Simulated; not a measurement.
# C2H9AsSi: results and run times by method

C2H9AsSi (SMILES CC([SiH3])[AsH2]) has 13 atoms, and is taken here as neutral and with spin multiplicity 1. A run at the CCSD(T)/def2-TZVPP level (278 basis functions) finished in 5.1 min, on 4 threads of an Arm Neoverse V1.

Neighbour distances include: C–As 1.98 Å, Si–C 1.88 Å, C–C 1.52 Å, As–H 1.53 Å. Single points, run with an electronic-structure code. Hardware for each run: 4 threads of an Arm Neoverse V1.

| Method | Basis | Energy (hartree) | Correlation energy (hartree) | HOMO–LUMO gap (eV) | Dipole (D) | Wall time | Notes |
| --- | --- | --- | --- | --- | --- | --- | --- |
| LDA | def2-TZVPP (278 functions) | −2601.77010 | – | 5.29 | – | 1.7 s |  |
| BLYP-D4 | def2-TZVPP (278 functions) | −2607.02455 | – | 5.40 | – | 2.8 s |  |
| B97M-V | def2-TZVPP (278 functions) | −2606.53644 | – | 5.87 | – | 13 s |  |
| r²SCAN-D4 | def2-TZVPP (278 functions) | −2606.93274 | – | 5.99 | 1.21 | 7.0 s | also forces |
| HSE06-D4 | def2-TZVPP (278 functions) | −2606.51913 | – | 6.55 | – | 5.0 s |  |
| LC-ωPBE | def2-TZVPP (278 functions) | −2606.58174 | – | 12.05 | – | 3.8 s |  |
| PBE0-D4 | def2-TZVPP (278 functions) | −2606.53046 | – | 7.32 | – | 4.6 s |  |
| B2PLYP | def2-TZVPP (278 functions) | −2606.44124 | – | – | – | 8.0 s | 16 frozen orbitals |
| MP2 | def2-QZVPP (543 functions) | −2605.26976 | −1.07884 | – | – | 37 s | 16 frozen orbitals |
| RPA@PBE | def2-TZVPP (278 functions) | −2605.38338 | −1.31086 | – | – | 7.5 s | 16 frozen orbitals |
| CCSD(T) | def2-TZVPP (278 functions) | −2604.98184 | −0.84909 | – | – | 5.1 min | 16 frozen orbitals |

At the same numerical settings on the same kind of machine, B2PLYP/def2-TZVPP took about 4.7 times as long as LDA/def2-TZVPP, RPA@PBE/def2-TZVPP about 4.4 times and CCSD(T)/def2-TZVPP about 180 times. No ratio to LDA/def2-TZVPP is drawn for r²SCAN-D4/def2-TZVPP or MP2/def2-QZVPP, since the runs differ in settings.

The CCSD(T)/def2-TZVPP run was launched with `dft run in.yaml --threads 4 --pin off --events-out ev --progress --plain --max-ram 10444MiB`.

Times are wall-clock times, each measured once on a host shared with other jobs, which makes it rough. The program was a development build of December 2026, and later builds may differ in speed. Unless noted, its times include a search for a lower state from other starts. Results belong to these settings; their convergence is not shown here.
